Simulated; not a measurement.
# How long does CCSDTQ take for GaBHS?

GaBHS has 4 atoms, and is taken here with a charge of +1 and with spin multiplicity 1. A run at the CCSDTQ/STO-3G level (33 basis functions) took 32 s, on 1 thread of an Arm Neoverse N1.

Neighbour distances: Ga–S 2.01 Å, Ga–B 2.01 Å, B–H 1.19 Å. Single points, computed with an electronic-structure code. Each one ran with 1 thread of an Arm Neoverse N1.

| Method | Basis | Energy (hartree) | Correlation energy (hartree) | Wall time | Notes |
| --- | --- | --- | --- | --- | --- |
| BLYP | cc-pVDZ (64 functions) | −2348.15221 | – | 23 s | unrestricted |
| PBE | cc-pVDZ (64 functions) | −2347.58113 | – | 22 s | unrestricted |
| r²SCAN | cc-pVDZ (64 functions) | −2348.02275 | – | 57 s | unrestricted; also forces |
| HF | cc-pVDZ (64 functions) | −2345.68278 | – | 18 s | unrestricted |
| B3LYP | cc-pVDZ (64 functions) | −2348.14917 | – | 18 s | unrestricted |
| BHLYP | cc-pVDZ (64 functions) | −2348.04040 | – | 27 s | unrestricted |
| ωB97M-V | cc-pVDZ (64 functions) | −2347.93215 | – | 1.7 min | unrestricted; also forces |
| B2PLYP | cc-pVDZ (64 functions) | −2347.48852 | – | 39 s | 20 frozen orbitals; unrestricted |
| MP2 | cc-pVDZ (64 functions) | −2345.88620 | −0.24169 | 4.0 s | 20 frozen orbitals |
| RPA@PBE | cc-pVDZ (64 functions) | −2346.05719 | −0.46450 | 35 s | 20 frozen orbitals; unrestricted |
| MRCISD+Q(8,8) | cc-pVDZ (64 functions) | −2345.93684 | – | 37 s | frozen core |
| BCCD(T) | cc-pVDZ (64 functions) | −2345.93626 | −0.29175 | 27 s | 20 frozen orbitals |
| CCSDTQ | STO-3G (33 functions) | −2318.89890 | −0.16249 | 32 s | 20 frozen orbitals; no search from other starts; also forces |

With matching settings and hardware, MRCISD+Q(8,8)/cc-pVDZ took about 9.2 times as long as MP2/cc-pVDZ, and BCCD(T)/cc-pVDZ about 6.6 times. No ratio to MP2/cc-pVDZ is drawn for RPA@PBE/cc-pVDZ or CCSDTQ/STO-3G, since the runs differ in settings. ⟨S²⟩ of the unrestricted determinant reaches 0.99, against 0.00 for a pure spin state. MP2/cc-pVDZ gives 83 % of the correlation energy of BCCD(T)/cc-pVDZ. The T1 diagnostic reaches 0.055, so coupled cluster is less dependable here than usual.

The CCSDTQ/STO-3G run was launched with `dft run in.yaml --threads 1 --pin off --events-out ev --progress --plain --max-ram 2393MiB`.

Each time is the wall time of a single run on a host shared with other jobs, which makes it rough. The program was a development build of December 2026, and later builds may differ in speed. Unless noted, its times include a search for a lower state from other starts. Results belong to these settings; their convergence is not shown here.
